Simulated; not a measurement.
# The cost of calculations on Li3LaBi2

The system is a crystal of composition Li3LaBi2. A run at the HSE06 level (6 atoms, 6×6×2 k mesh) needed 62 s, on 4 threads of an AMD EPYC 9R45 (Zen 5).

Cell: 6 atoms, space group P-3m1, edges of 4.734, 4.734 and 7.603 Å, angles of 90°, 90° and 120°, 24.59 Å³ per atom. Single points with forces and stress, computed with an electronic-structure code. Settings: no spin polarisation.

| Method | Basis | k mesh | Gap (eV) | Pressure (GPa) | Largest force (eV/Å) | Wall time | Hardware | Notes |
| --- | --- | --- | --- | --- | --- | --- | --- | --- |
| PBE | PAW, 420 eV | 6×6×2 | 0.17 | 0.1 | 0.017 | 2.9 s | 4 threads, Arm Neoverse N1 | also fields on a grid |
| r²SCAN | PAW, 500 eV | 6×6×4 | 0.41 | 0.0 | 0.002 | 2.1 s | 4 threads, AMD EPYC 9R45 (Zen 5) | also bands on a path and fields on a grid |
| HSE06 | PAW, 420 eV | 6×6×2 | 0.35 | −0.5 | 0.009 | 62 s | 4 threads, AMD EPYC 9R45 (Zen 5) | also bands on a path |
| PBE0 | PAW, 420 eV | 6×6×2 | 0.90 | −0.5 | 0.007 | 56 s | 4 threads, AMD EPYC 9R45 (Zen 5) | also bands on a path and fields on a grid |

No ratio to PBE is drawn for r²SCAN, HSE06 or PBE0, since the runs differ in hardware and settings. From PBE to HSE06 the gap goes from 0.17 to 0.35 eV.

Starting cell: 6 atoms, space group P-3m1, edges of 4.701, 4.701 and 7.543 Å, angles of 90°, 90° and 120°, 24.06 Å³ per atom. Relaxations of cell and atoms, computed with an electronic-structure code. Settings: no spin polarisation.

| Method | Basis | k mesh | Relaxed volume (Å³/atom) | Gap (eV) | Wall time | Hardware |
| --- | --- | --- | --- | --- | --- | --- |
| PBEsol | PAW, 420 eV | 12×12×8 | 23.68 | 0.10 | 3.7 min | 1 thread, Arm Neoverse V1 |
| r²SCAN | PAW, 500 eV | 9×9×6 | 24.58 | 0.47 | 57 s | 2 threads, Intel Xeon 6975P-C (Granite Rapids) |

No ratio is drawn from the two times, since the runs differ in hardware and settings.

The HSE06 run was launched with `dft run input.yaml --threads 4 --pin off --max-ram 5529MiB --backend cpu --events-out ev --progress --plain --runs-dir out`.

Each time is the wall time of a single run on a host shared with other jobs, which makes it rough. The program was a development build of December 2026, and later builds may differ in speed. Gaps are read on the k mesh, which can miss the band edges. The results hold for the settings shown, and need not be converged.
